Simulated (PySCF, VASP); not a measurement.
# How long does G₀W₀@PBE0 take for CBrClF2?

The system is CBrClF2 in a periodic box. A run at the G₀W₀@PBE0 level (5 atoms, 1×1×1 k mesh) finished in 77 s in PySCF, on 2 threads of an Intel Xeon at 2.5 GHz (Skylake/Cascade Lake), building on an earlier run.

Cell: 5 atoms, edges of 11.000, 12.000 and 12.000 Å, angles of 90°. Single points, computed with PySCF 2.14.0. Settings: Gaussian basis 6-31g* (all-electron); a 1×1×1 k mesh; no spin polarisation; integrals read from an earlier run. Hardware for each run: 2 threads of an Intel Xeon at 2.5 GHz (Skylake/Cascade Lake).
- RPA@PBE (17 frozen bands; time includes a second solve with a finite-size correction): 1.9 min; correlation energy −6.682 eV/atom
- G₀W₀@PBE0 (17 frozen bands): 77 s; gap 12.04 eV

No cost ratio is given, because of a start from an earlier run. The 12.04 eV of G₀W₀@PBE0 is a quasiparticle gap; its starting point has 7.53 eV.

Starting cell: 5 atoms, edges of 11.000, 12.000 and 12.000 Å, angles of 90°. Its atoms' positions may differ from those above. Relaxation of the atoms, computed with VASP 6.6.1. Settings: plane waves to 640 eV with PAW (Br, C, Cl, F); a 1×1×1 k mesh; no spin polarisation. RPBE result: gap 4.80 eV.

The G₀W₀@PBE0 run was launched with `OMP_NUM_THREADS=2 python -u run.py > log`.

Times are wall-clock times, each measured once on a shared host, where other jobs can slow it. Gaps lie between the cell's highest filled and lowest empty level on the k mesh. Results belong to these settings; their convergence is not shown here.
